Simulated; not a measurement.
C2H8FNO2Ti at 8 levels of theory: results, times and hardware

C2H8FNO2Ti has 15 atoms, and is taken here with a charge of +1 and with spin multiplicity 2. A run at the CCSD(T)/def2-TZVPP level (362 basis functions) needed 82 s, on one NVIDIA H100 GPU and 2 threads of an AMD EPYC 7R13 (Zen 3). Every run below took under five minutes.

Neighbour distances include: Ti–F 1.77 Å, Ti–O 1.77 to 1.78 Å, Ti–N 1.86 Å, C–O 1.38 Å. The geometry need not be a minimum. Single points, run with an electronic-structure code. Settings: unrestricted. Hardware for each run: one NVIDIA H100 GPU and 2 threads of an AMD EPYC 7R13 (Zen 3).

Method   Basis                       Energy (hartree)  Correlation energy (hartree)  Wall time  Notes
PBE      def2-TZVP (279 functions)   −1234.95724       –                             8.0 s
r²SCAN   def2-TZVP (279 functions)   −1235.37856       –                             7.5 s
B3LYP    def2-TZVP (279 functions)   −1235.60861       –                             7.0 s
PBE0     def2-TZVP (279 functions)   −1234.95784       –                             8.5 s
ωB97M-V  def2-TZVP (279 functions)   −1235.36916       –                             9.0 s
B2PLYP   def2-TZVP (279 functions)   −1235.05732       –                             9.5 s      15 frozen orbitals
MP2      def2-QZVPP (675 functions)  −1234.02886       −1.51726                      14 s       15 frozen orbitals
CCSD(T)  def2-TZVPP (362 functions)  −1233.98393       −1.50566                      82 s       15 frozen orbitals

No ratio to PBE/def2-TZVP is drawn for the higher levels, because of different settings or searches for a lower state.

The CCSD(T)/def2-TZVPP run was launched with:
    dft run in.yaml --threads 2 --pin off --events-out ev --progress --plain --max-ram 34560MiB --backend cuda --devices 0, --max-vram 37GiB

Each time is the wall time of a single run on a host shared with other jobs, which makes it rough. Other jobs may have used the GPU too. The times of the program are those of a development build of December 2026. Unless noted, its times include a search for a lower state from other starts. Results belong to these settings; their convergence is not shown here.
